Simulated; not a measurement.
# How long does PBE0 take for CHSSi?

CHSSi (SMILES [C]1=[SiH]S1) has 4 atoms, and is taken here as neutral and with spin multiplicity 2. A geometry optimisation at the PBE0-D4/def2-TZVP level (111 basis functions) took 72 s, on 2 threads of an Intel Xeon Platinum 8259CL (Cascade Lake). Every run below took under five minutes.

Neighbour distances: Si–S 2.23 Å, C–S 1.82 Å, Si–C 1.77 Å, Si–H 1.45 Å. Single points, computed with an electronic-structure code. Settings: unrestricted. Each run used 1 thread of an AMD EPYC (Zen 3).

| Method | Basis | Energy (hartree) | Wall time | Notes |
| --- | --- | --- | --- | --- |
| r²SCAN-D4 | def2-SVP (55 functions) | −725.89173 | 6.4 s | no search from other starts |
| HF | STO-3G (24 functions) | −716.52105 | 4.5 s |  |

No ratio is drawn from the two times, since the runs differ in settings. ⟨S²⟩ of the unrestricted determinant reaches 1.29, against 0.75 for a pure spin state. A busy host probably lengthened the run of HF/STO-3G.

Neighbour distances at the start: Si–S 2.57 Å, C–S 1.63 Å, Si–C 1.92 Å, Si–H 1.57 Å. Geometry optimisation, run with an electronic-structure code. Settings: def2-TZVP (111 functions); unrestricted. PBE0-D4 took 72 s on 2 threads of an Intel Xeon Platinum 8259CL (Cascade Lake). Result: energy −726.02235 hartree, dipole 0.62 D.

The PBE0-D4/def2-TZVP run was launched with `dft run in.yaml --threads 2 --pin off --events-out ev --progress --plain --max-ram 4352MiB`.

Times are wall-clock times, each measured once on a host shared with other jobs, which makes it rough. The program was a development build of December 2026, and later builds may differ in speed. Unless noted, its times include a search for a lower state from other starts. Results belong to these settings; their convergence is not shown here.
